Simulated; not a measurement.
# ZrC: results and run times by method

The system is a crystal of composition ZrC. A relaxation of cell and atoms at the HSE06 level (4 atoms, 6×6×4 k mesh) finished in 2.0 min, on one NVIDIA H100 GPU and 2 threads of an AMD EPYC 7R13 (Zen 3).

Starting cell: 4 atoms, space group P6_3/mmc, edges of 3.391, 3.391 and 5.290 Å, angles of 90°, 90° and 120°, 13.17 Å³ per atom. Relaxations of cell and atoms, computed with an electronic-structure code. Settings: no spin polarisation.

| Method | Basis | k mesh | Relaxed volume (Å³/atom) | Gap (eV) | Wall time | Hardware | Notes |
| --- | --- | --- | --- | --- | --- | --- | --- |
| PBE | PAW, 420 eV | 7×7×4 | 13.04 | none | 5.2 s | 2 threads, Intel Xeon at 2.7 GHz |  |
| r²SCAN | PAW, 500 eV | 18×18×10 | 13.04 | none | 70 s | 1 thread, Intel Xeon 6975P-C (Granite Rapids) |  |
| HSE06 | PAW, 420 eV | 6×6×4 | 12.85 | none | 2.0 min | 1 × NVIDIA H100 + 2 threads, AMD EPYC 7R13 (Zen 3) | also fields on a grid |
| PBE0 | PAW, 420 eV | 6×6×4 | 12.84 | none | 1.9 min | 1 × NVIDIA H100 + 2 threads, AMD EPYC 7R13 (Zen 3) |  |

No ratio to PBE is drawn for r²SCAN, HSE06 or PBE0, since the runs differ in hardware and settings.

The r²SCAN run was launched with `dft run input.yaml --threads 1 --pin off --max-ram 2560MiB --backend cpu --events-out ev --progress --plain --runs-dir out`.

Times are wall-clock times, each measured once on a host shared with other jobs, which makes it rough. Other jobs may have used the GPU too. The program was a development build of December 2026, and later builds may differ in speed. The results hold for the settings shown, and need not be converged.
